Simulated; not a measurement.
# CuSi47C47 at 2 levels of theory: results, times and hardware

The system is a supercell of composition CuSi47C47 with a charge of +2 per cell. A run at the r²SCAN level (95 atoms, 1×1×1 shifted k mesh) took 60 s, on 8 threads of an Arm Neoverse V2. Every run below took under five minutes.

Cell: 95 atoms, edges of 10.718, 10.718 and 10.129 Å, angles of 90°, 90° and 120°, 10.61 Å³ per atom. Single points with forces, run with an electronic-structure code. Settings: spin-polarised; total moment held. Each one ran with 8 threads of an Arm Neoverse V2.

| Method | Basis | k mesh | Gap (eV) | Largest force (eV/Å) | Net moment (μB) | Wall time | Notes |
| --- | --- | --- | --- | --- | --- | --- | --- |
| PBE | PAW (an earlier set), 420 eV | 2×2×2 shifted | 0.11 | 0.090 | 1.00 | 2.4 min | started from an earlier run; also populations, field gradients and analysis of states |
| r²SCAN | PAW (an earlier set), 500 eV | 1×1×1 shifted | 0.31 | 0.221 | 1.00 | 60 s |  |

No ratio is drawn from the two times, since the runs differ in settings.

The r²SCAN run was launched with `dft run input.yaml --threads 8 --pin off --max-ram 18841MiB --backend cpu --events-out ev --progress --plain --runs-dir out`.

Each time is the wall time of a single run on a shared host, where other jobs can slow it. The times of the program are those of a development build of December 2026. With spin, its times can include a search for a lower state. Gaps lie between the cell's highest filled and lowest empty level on the k mesh. The results hold for the settings shown, and need not be converged.
